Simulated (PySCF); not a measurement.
# Timings for C3H8FSi: PBE, B97-2 and more

C3H8FSi (SMILES [CH2-][Si](C)(C)F) has 13 atoms, and is taken here with a charge of −1 and with spin multiplicity 1. A run at the B97-2/ma-def2-TZVP level (229 basis functions) finished in 9.6 s in PySCF, on 1 thread of an Arm Neoverse V2. Every run below took under a minute.

Neighbour distances: Si–F 1.72 Å, Si–C 1.76 to 1.90 Å, C–H 1.10 Å. Single points, computed with PySCF 2.14.0 (with in-house routines). Settings: ma-def2-TZVP (229 functions); density fitting. Each one ran with 1 thread of an Arm Neoverse V2.
- LDA: 17 s; energy −505.73197 hartree, HOMO–LUMO gap 1.78 eV
- PBE-D3(BJ): 20 s; energy −508.24480 hartree, HOMO–LUMO gap 1.59 eV
- M06-L: 34 s; energy −508.60668 hartree, HOMO–LUMO gap 1.85 eV
- B97-2: 9.6 s; energy −508.58938 hartree, HOMO–LUMO gap 2.74 eV
- LC-ωPBE: 21 s; energy −508.43463 hartree, HOMO–LUMO gap 6.35 eV
- ωB97X-D3(BJ): 12 s; energy −508.75876 hartree, HOMO–LUMO gap 6.07 eV

At the same numerical settings on the same kind of machine, ωB97X-D3(BJ) took about 0.58 times as long as PBE-D3(BJ). A ratio under one can come from fewer iterations or a quieter host. No ratio to PBE-D3(BJ) is drawn for M06-L, since the runs differ in settings. The highest filled level lies above zero in at least one run, where the extra charge is then held only by the finite basis.

Times are wall-clock times, each measured once on a shared host, where other jobs can slow it. Results belong to these settings; their convergence is not shown here.
